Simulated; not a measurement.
# C5H9NO at 3 levels of theory: results, times and hardware

C5H9NO (SMILES C=CCCC(N)=O) has 16 atoms, and is taken here as neutral and with spin multiplicity 1. A run at the CCSD(T)/def2-SVP level (143 basis functions) took 75 s, on 2 threads of an Arm Neoverse V1.

Neighbour distances include: C–O 1.22 Å, C–N 1.36 Å, C–C 1.34 to 1.53 Å, N–H 1.01 Å. Single points, run with an electronic-structure code. Each run used 2 threads of an Arm Neoverse V1.
- MP2 (def2-TZVPP, 343 functions; 7 frozen orbitals): 19 s; energy −325.28392 hartree, correlation energy −1.26295 hartree
- CCSD(T) (def2-SVP, 143 functions; 7 frozen orbitals): 75 s; energy −324.77623 hartree, correlation energy −1.12448 hartree

No cost ratio is given, since the runs differ in settings.

Another geometry was used too. Neighbour distances include: C–O 1.21 Å, C–N 1.36 Å, C–C 1.32 to 1.54 Å, N–H 1.01 Å. Single point, run with an electronic-structure code. Settings: def2-SVP (143 functions); no search from other starts. r²SCAN-D4 took 4.2 s on 2 threads of an Arm Neoverse V1. Result: energy −325.49168 hartree, HOMO–LUMO gap 4.85 eV.

The CCSD(T)/def2-SVP run was launched with `dft run input.yaml --threads 2 --pin off --max-ram 5220MiB --events-out events.jsonl --progress --plain --runs-dir runs`.

Each time is the wall time of a single run on a shared host, where other jobs can slow it. The times of the program are those of a development build of December 2026. Unless noted, its times include a search for a lower state from other starts. The results hold for the settings shown, and need not be converged.
